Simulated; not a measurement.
Si2H5SOCl: results and run times by method

Si2H5SOCl (SMILES O[SiH2]S[SiH2]Cl) has 10 atoms, and is taken here as neutral and with spin multiplicity 1. A run at the CCSD(T)/def2-TZVPP level (269 basis functions) finished in 4.9 s, on one NVIDIA H100 GPU and 2 threads of an AMD EPYC 7R13 (Zen 3). Every run below took under a minute.

Neighbour distances include: Si–Cl 2.06 Å, Si–S 2.12 to 2.14 Å, Si–O 1.64 Å, Si–H 1.48 Å. Single points, computed with an electronic-structure code.

Method     Basis                       Energy (hartree)  Correlation energy (hartree)  HOMO–LUMO gap (eV)  Dipole (D)  Wall time  Hardware                                            Notes
PBE-D4     def2-TZVPP (269 functions)  −1515.10961       –                             5.64                0.38        4.2 s      2 threads, AMD EPYC 7R13 (Zen 3)                    also forces
r²SCAN-D4  def2-TZVPP (269 functions)  −1515.70437       –                             6.30                0.39        8.0 s      2 threads, AMD EPYC 7R13 (Zen 3)                    also forces
B3LYP-D4   def2-TZVPP (269 functions)  −1515.93874       –                             7.28                0.45        9.5 s      2 threads, AMD EPYC 7R13 (Zen 3)                    also forces
PBE0-D4    def2-TZVPP (269 functions)  −1515.23982       –                             7.74                –           6.0 s      2 threads, AMD EPYC 7R13 (Zen 3)
ωB97M-V    def2-TZVPP (269 functions)  −1515.73459       –                             11.69               0.42        19 s       2 threads, AMD EPYC 7R13 (Zen 3)                    also forces
B2PLYP     def2-TZVPP (269 functions)  −1515.29865       –                             –                   –           9.0 s      2 threads, AMD EPYC 7R13 (Zen 3)                    21 frozen orbitals
MP2        def2-QZVPP (487 functions)  −1513.88928       −0.92584                      –                   –           3.6 s      1 × NVIDIA H100 + 2 threads, AMD EPYC 7R13 (Zen 3)  21 frozen orbitals
CCSD(T)    def2-TZVPP (269 functions)  −1513.86413       −0.94663                      –                   –           4.9 s      1 × NVIDIA H100 + 2 threads, AMD EPYC 7R13 (Zen 3)  21 frozen orbitals

At the same numerical settings on the same kind of machine, r²SCAN-D4/def2-TZVPP took about 1.9 times as long as PBE-D4/def2-TZVPP, and ωB97M-V/def2-TZVPP about 4.6 times. No ratio to PBE-D4/def2-TZVPP is drawn for some of the others, since the runs differ in hardware or settings.

Neighbour distances at the start include: Si–Cl 2.04 Å, Si–S 2.12 to 2.19 Å, Si–O 1.61 Å, Si–H 1.45 Å. Geometry optimisation, computed with an electronic-structure code. Settings: def2-TZVP (209 functions). PBE0-D4 took 54 s on one NVIDIA H100 GPU and 2 threads of an AMD EPYC 7R13 (Zen 3). Result: energy −1515.23745 hartree, dipole 0.43 D.

The CCSD(T)/def2-TZVPP run was launched with:
    dft run in.yaml --threads 2 --pin off --events-out ev --progress --plain --max-ram 22528MiB --backend cuda --devices 0, --max-vram 18GiB

Times are wall-clock times, each measured once on a shared host, where other jobs can slow it. Other jobs may have used the GPU too. The times of the program are those of a development build of December 2026. Unless noted, its times include a search for a lower state from other starts. Results belong to these settings; their convergence is not shown here.
